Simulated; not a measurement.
# Timings for CH4BFGe: r²SCAN, CCSD(T) and more

CH4BFGe (SMILES B[CH2][Ge][F]) has 8 atoms, and is taken here as neutral and with spin multiplicity 1. A run at the CCSD(T)/def2-TZVP level (165 basis functions) needed 56 s, on 2 threads of an Arm Neoverse V2. Every run below took under a minute.

Neighbour distances include: Ge–F 1.82 Å, Ge–C 2.07 Å, B–C 1.54 Å, C–H 1.09 Å. Single points, run with an electronic-structure code. Each run used 2 threads of an Arm Neoverse V2.
- r²SCAN-D4 (def2-SVP, 94 functions; no search from other starts): 1.5 s; energy −2241.72370 hartree
- HF (STO-3G, 37 functions): 0.16 s; energy −2213.85708 hartree

No ratio is drawn from the two times, since the runs differ in settings.

Another geometry was used too. Neighbour distances include: Ge–F 1.77 Å, Ge–C 2.01 Å, B–C 1.53 Å, C–H 1.11 Å. Single point, computed with an electronic-structure code. Settings: def2-TZVP (165 functions). CCSD(T) (12 frozen orbitals) took 56 s on 2 threads of an Arm Neoverse V2. Result: energy −2240.56414 hartree, correlation energy −0.80066 hartree.

The CCSD(T)/def2-TZVP run was launched with `dft run input.yaml --threads 2 --pin off --max-ram 4350MiB --events-out events.jsonl --progress --plain --runs-dir runs`.

Times are wall-clock times, each measured once on a host shared with other jobs, which makes it rough. The times of the program are those of a development build of December 2026. Unless noted, its times include a search for a lower state from other starts. Results belong to these settings; their convergence is not shown here.
